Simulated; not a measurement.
# What PBE and CCSD(T) cost for C2H4SSi

C2H4SSi has 8 atoms, and is taken here as neutral and with spin multiplicity 1. A run at the CCSD(T)/def2-TZVPP level (202 basis functions) needed 35 s, on 2 threads of an Intel Xeon 6975P-C (Granite Rapids).

Neighbour distances: C–S 1.55 Å, Si–C 1.76 to 1.88 Å, Si–H 1.49 Å, C–H 1.09 Å. Single points, run with an electronic-structure code. Settings: def2-TZVPP (202 functions). Each one ran with 2 threads of an Intel Xeon 6975P-C (Granite Rapids).

| Method | Energy (hartree) | Correlation energy (hartree) | HOMO–LUMO gap (eV) | Wall time | Notes |
| --- | --- | --- | --- | --- | --- |
| PBE-D4 | −765.86744 | – | – | 1.9 s |  |
| r²SCAN-D4 | −766.18278 | – | – | 3.8 s |  |
| B3LYP-D4 | −766.33438 | – | – | 2.5 s |  |
| PBE0-D4 | −765.92372 | – | 2.81 | 3.3 s |  |
| ωB97M-V | −766.19269 | – | – | 6.5 s |  |
| CCSD(T) | −765.18544 | −0.70137 | – | 35 s | 12 frozen orbitals |

On like hardware and at like settings, r²SCAN-D4 took about 2.1 times as long as PBE-D4, ωB97M-V about 3.5 times and CCSD(T) about 19 times.

The CCSD(T) run was launched with `dft run in.yaml --threads 2 --pin off --events-out ev --progress --plain --max-ram 4352MiB`.

Times are wall-clock times, each measured once on a host shared with other jobs, which makes it rough. The times of the program are those of a development build of December 2026. Unless noted, its times include a search for a lower state from other starts. The results hold for the settings shown, and need not be converged.
